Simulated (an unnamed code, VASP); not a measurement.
# How long does r²SCAN take for LuAl3?

The system is a crystal of composition LuAl3. A run at the r²SCAN level (4 atoms, 5×5×5 k mesh) needed 4.1 s in the unnamed code, on 1 thread of an Intel Xeon 6975P-C (Granite Rapids).

Cell: 4 atoms, space group I4/mmm, edges of 3.976, 3.976 and 5.238 Å, angles of 67.7°, 67.7° and 90°, 17.46 Å³ per atom. Single point with forces and stress, computed with the unnamed code. Settings: plane waves to 500 eV with PAW; a 5×5×5 k mesh; no spin polarisation. r²SCAN took 4.1 s on 1 thread of an Intel Xeon 6975P-C (Granite Rapids). Result: no gap, pressure 6.7 GPa.

Another cell: 4 atoms, space group I4/mmm, edges of 3.985, 3.985 and 5.251 Å, angles of 67.7°, 67.7° and 90°, 17.59 Å³ per atom. Single point with forces, stress and fields on a grid, run with VASP 6.6.1. Settings: plane waves to 520 eV with PAW (Al, Lu); a 5×5×4 k mesh; no spin polarisation; PBE with 1 MPI rank on an Intel Xeon Platinum 8488C (Sapphire Rapids). Result: no gap, pressure 7.6 GPa.

The r²SCAN run was launched with `dft run input.yaml --threads 1 --pin off --max-ram 2560MiB --backend cpu --events-out ev --progress --plain --runs-dir out`.

Each time is the wall time of a single run on a shared host, where other jobs can slow it. The unnamed code was a development build of December 2026, and later builds may differ in speed. Results belong to these settings; their convergence is not shown here.
